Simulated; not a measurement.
# Si2NHF at 3 levels of theory: results, times and hardware

Si2NHF (SMILES F[SiH]=[N+]=[Si]) has 5 atoms, and is taken here with a charge of +1 and with spin multiplicity 1. A run at the CCSD(T)/def2-TZVPP level (160 basis functions) took 41 s, on 1 thread of an AMD EPYC 7R43 (Zen 3). Every run below took under a minute.

Neighbour distances: Si–F 1.58 Å, Si–N 1.62 Å, Si–H 1.47 Å. Single points, computed with an electronic-structure code. Each one ran with 1 thread of an AMD EPYC 7R43 (Zen 3).

| Method | Basis | Energy (hartree) | Correlation energy (hartree) | HOMO–LUMO gap (eV) | Wall time | Notes |
| --- | --- | --- | --- | --- | --- | --- |
| PBE0 | def2-TZVPD (172 functions) | −733.64566 | – | 6.36 | 9.6 s | also forces |
| CCSD(T) | def2-TZVPP (160 functions) | −732.91017 | −0.66394 | – | 41 s | 12 frozen orbitals |

No ratio is drawn from the two times, since the runs differ in settings.

Another geometry was used too. Neighbour distances: Si–F 1.57 Å, Si–N 1.64 Å, Si–H 1.43 Å. Single point, run with an electronic-structure code. Settings: def2-SVP (69 functions); no search from other starts. r²SCAN-D4 took 2.8 s on 1 thread of an AMD EPYC 7R43 (Zen 3). Result: energy −733.51860 hartree, HOMO–LUMO gap 4.65 eV.

The CCSD(T)/def2-TZVPP run was launched with `dft run input.yaml --threads 1 --pin off --max-ram 2610MiB --events-out events.jsonl --progress --plain --runs-dir runs`.

Each time is the wall time of a single run on a host shared with other jobs, which makes it rough. The times of the program are those of a development build of December 2026. Unless noted, its times include a search for a lower state from other starts. Results belong to these settings; their convergence is not shown here.
